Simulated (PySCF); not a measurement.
# C5H5FSe: results and run times by method

C5H5FSe (SMILES FC1=CCC=C[Se]1) has 12 atoms, and is taken here as neutral and with spin multiplicity 1. An NMR calculation at the PBE0/pcSseg-1 level (168 basis functions) finished in 11 s in PySCF, on 1 thread of an AMD EPYC 9R45 (Zen 5). Every run below took under a minute.

Neighbour distances: C–Se 1.90 Å, C–F 1.35 Å, C–C 1.32 to 1.50 Å, C–H 1.08 to 1.10 Å. NMR calculations, computed with PySCF 2.14.0 (with in-house routines). Settings: density fitting. Hardware for each run: 1 thread of an AMD EPYC 9R45 (Zen 5).

| Method | Basis | Mean C shielding (ppm) | Mean H shielding (ppm) | HOMO–LUMO gap (eV) | Wall time |
| --- | --- | --- | --- | --- | --- |
| HCTH407 | 6-31G* (126 functions) | 91.9 | 27.83 | 3.90 | 15 s |
| PBE0 | pcSseg-1 (168 functions) | 74.1 | 26.79 | 5.71 | 11 s |

No cost ratio is given, since the runs differ in settings.

Each time is the wall time of a single run on a shared host, where other jobs can slow it. Results belong to these settings; their convergence is not shown here.
